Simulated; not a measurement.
# Sn2As: results and run times by method

The system is a crystal of composition Sn2As. A run at the r²SCAN level (3 atoms, 12×12×8 k mesh) needed 3.2 min, on 1 thread of an Intel Xeon at 2.5 GHz (Skylake/Cascade Lake). Every run below took under five minutes.

Cell: 3 atoms, space group P-3m1, edges of 4.076, 4.076 and 5.566 Å, angles of 90°, 90° and 120°, 26.69 Å³ per atom. Single points with forces, stress, bands on a path, DOS, Bader charges, populations and fields on a grid, run with an electronic-structure code. Settings: a 12×12×8 k mesh; no spin polarisation. Each one ran with 1 thread of an Intel Xeon at 2.5 GHz (Skylake/Cascade Lake).
- PBE (plane waves to 420 eV with PAW): 2.0 min; no gap, pressure 0.0 GPa, largest force 0.000 eV/Å
- r²SCAN (plane waves to 500 eV with PAW): 3.2 min; no gap, pressure −1.6 GPa, largest force 0.016 eV/Å

No cost ratio is given, since the runs differ in settings.

The r²SCAN run was launched with `dft run input.yaml --threads 1 --pin off --max-ram 2560MiB --backend cpu --events-out ev --progress --plain --runs-dir out`.

Each time is the wall time of a single run on a host shared with other jobs, which makes it rough. The times of the program are those of a development build of December 2026. Results belong to these settings; their convergence is not shown here.
